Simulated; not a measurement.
# What PBE and CCSD(T) cost for K4S2

K4S2 has 6 atoms, and is taken here as neutral and with spin multiplicity 1. A run at the CCSD(T)/def2-TZVP level (206 basis functions) took 61 s, on 4 threads of an Intel Xeon 6975P-C (Granite Rapids), building on an earlier run. Every run below took under five minutes.

Neighbour distances: K–K 4.05 to 5.07 Å, K–S 2.92 to 3.20 Å, S–S 2.20 Å. Single points, computed with an electronic-structure code. Settings: def2-TZVP (206 functions); no search from other starts; started from an earlier run. Each run used 4 threads of an Intel Xeon 6975P-C (Granite Rapids).

| Method | Energy (hartree) | Correlation energy (hartree) | HOMO–LUMO gap (eV) | Dipole (D) | Wall time | Notes |
| --- | --- | --- | --- | --- | --- | --- |
| PBE-D4 | −3195.04256 | – | 0.43 | 6.13 | 2.5 s | also forces |
| r²SCAN-D4 | −3196.04316 | – | 0.60 | – | 4.4 s |  |
| HF | −3191.82680 | – | 2.43 | – | 2.3 s |  |
| B3LYP-D4 | −3196.34329 | – | 0.84 | – | 3.6 s |  |
| PBE0-D4 | −3195.29053 | – | 1.02 | – | 4.3 s |  |
| r²SCAN0-D4 | −3196.03868 | – | 1.18 | – | 6.5 s |  |
| RPA@PBE | −3193.40137 | −1.62747 | – | – | 5.0 s | 30 frozen orbitals |
| CCSD(T) | −3192.95825 | −1.13141 | – | – | 61 s | 30 frozen orbitals |

No ratio to PBE-D4 is drawn for the higher levels, since the runs differ in settings.

The CCSD(T) run was launched with `dft run in.yaml --threads 4 --pin off --events-out ev --progress --plain --max-ram 4787MiB`.

Times are wall-clock times, each measured once on a shared host, where other jobs can slow it. The times of the program are those of a development build of December 2026. Results belong to these settings; their convergence is not shown here.
